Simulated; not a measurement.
# What r²SCAN and CCSD(T) cost for AlHOClF

AlHOClF has 5 atoms, and is taken here as neutral and with spin multiplicity 1. A run at the CCSD(T)/def2-TZVPP level (160 basis functions) took 71 s, on 1 thread of an Intel Xeon at 2.5 GHz (Skylake/Cascade Lake). Every run below took under five minutes.

Neighbour distances: Al–Cl 2.35 Å, Al–F 1.65 Å, Al–O 1.57 Å, Cl–H 1.26 Å. Single points, computed with an electronic-structure code. Hardware for each run: 1 thread of an Intel Xeon at 2.5 GHz (Skylake/Cascade Lake).

| Method | Basis | Energy (hartree) | Wall time | Notes |
| --- | --- | --- | --- | --- |
| r²SCAN-D4 | def2-SVP (69 functions) | −877.86143 | 2.5 s | no search from other starts |
| HF | STO-3G (29 functions) | −865.96549 | 0.37 s |  |

No ratio is drawn from the two times, since the runs differ in settings.

Another geometry was used too. Neighbour distances: Al–Cl 2.54 Å, Al–F 1.67 Å, Al–O 1.60 Å, Cl–H 1.30 Å. Single point, run with an electronic-structure code. Settings: def2-TZVPP (160 functions). CCSD(T) (12 frozen orbitals) took 71 s on 1 thread of an Intel Xeon at 2.5 GHz (Skylake/Cascade Lake). Result: energy −877.27406 hartree, correlation energy −0.82231 hartree.

The CCSD(T)/def2-TZVPP run was launched with `dft run input.yaml --threads 1 --pin off --max-ram 2610MiB --events-out events.jsonl --progress --plain --runs-dir runs`.

Times are wall-clock times, each measured once on a host shared with other jobs, which makes it rough. The times of the program are those of a development build of December 2026. Unless noted, its times include a search for a lower state from other starts. Results belong to these settings; their convergence is not shown here.
